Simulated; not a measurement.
Timings for Li3H5: BLYP, PBE0 and more

Li3H5 has 8 atoms, and is taken here with a charge of +1 and with spin multiplicity 4, which need not be its ground state. A geometry optimisation at the PBE0-D4/def2-TZVP level (72 basis functions) finished in 58 s, on 4 threads of an Intel Xeon at 2.5 GHz.

Neighbour distances: Li–H 1.62 to 1.81 Å, H–H 0.75 Å. No bond of normal length joins Li3H3 and H2, which come within 2.07 Å. Single points, run with an electronic-structure code. Settings: unrestricted; no search from other starts. Each one ran with 4 threads of an Intel Xeon at 2.5 GHz.

Method  Basis                     Energy (hartree)  Wall time  Notes
BLYP    def2-SVP (52 functions)   −25.02394         1.2 s
B97M-V  def2-TZVP (72 functions)  −25.14062         9.5 s      also forces

No ratio is drawn from the two times, since the runs differ in settings.

The starting geometry is the same as above. Geometry optimisation, computed with an electronic-structure code. Settings: def2-TZVP (72 functions); unrestricted; no search from other starts. PBE0-D4 took 58 s on 4 threads of an Intel Xeon at 2.5 GHz. Result: energy −25.09139 hartree.

The PBE0-D4/def2-TZVP run was launched with:
    dft run in.yaml --threads 4 --pin off --events-out ev --progress --plain --max-ram 3916MiB

Times are wall-clock times, each measured once on a host shared with other jobs, which makes it rough. The times of the program are those of a development build of December 2026. Results belong to these settings; their convergence is not shown here.
